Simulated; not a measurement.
# What r²SCAN and CCSD(T) cost for C3H3BF2O

C3H3BF2O (SMILES O=C=CCB(F)F) has 10 atoms, and is taken here as neutral and with spin multiplicity 1. A run at the CCSD(T)/def2-SVP level (113 basis functions) needed 20 s, on 2 threads of an Intel Xeon at 2.7 GHz.

Neighbour distances include: C–O 1.17 Å, B–F 1.32 Å, C–C 1.32 to 1.51 Å, B–C 1.57 Å. Single points, run with an electronic-structure code. Each one ran with 2 threads of an Intel Xeon at 2.7 GHz.

| Method | Basis | Energy (hartree) | Correlation energy (hartree) | Wall time | Notes |
| --- | --- | --- | --- | --- | --- |
| MP2 | def2-TZVPP (259 functions) | −415.33862 | −1.28378 | 9.6 s | 7 frozen orbitals |
| CCSD(T) | def2-SVP (113 functions) | −414.62858 | −1.07385 | 20 s | 7 frozen orbitals |

No cost ratio is given, since the runs differ in settings.

Another geometry was used too. Neighbour distances include: C–O 1.16 Å, B–F 1.31 to 1.32 Å, C–C 1.29 to 1.51 Å, B–C 1.58 Å. Single point, run with an electronic-structure code. Settings: def2-SVP (113 functions); no search from other starts. r²SCAN-D4 took 2.1 s on 2 threads of an Intel Xeon at 2.7 GHz. Result: energy −415.45832 hartree.

The CCSD(T)/def2-SVP run was launched with `dft run input.yaml --threads 2 --pin off --max-ram 4350MiB --events-out events.jsonl --progress --plain --runs-dir runs`.

Each time is the wall time of a single run on a shared host, where other jobs can slow it. The times of the program are those of a development build of December 2026. Unless noted, its times include a search for a lower state from other starts. The results hold for the settings shown, and need not be converged.
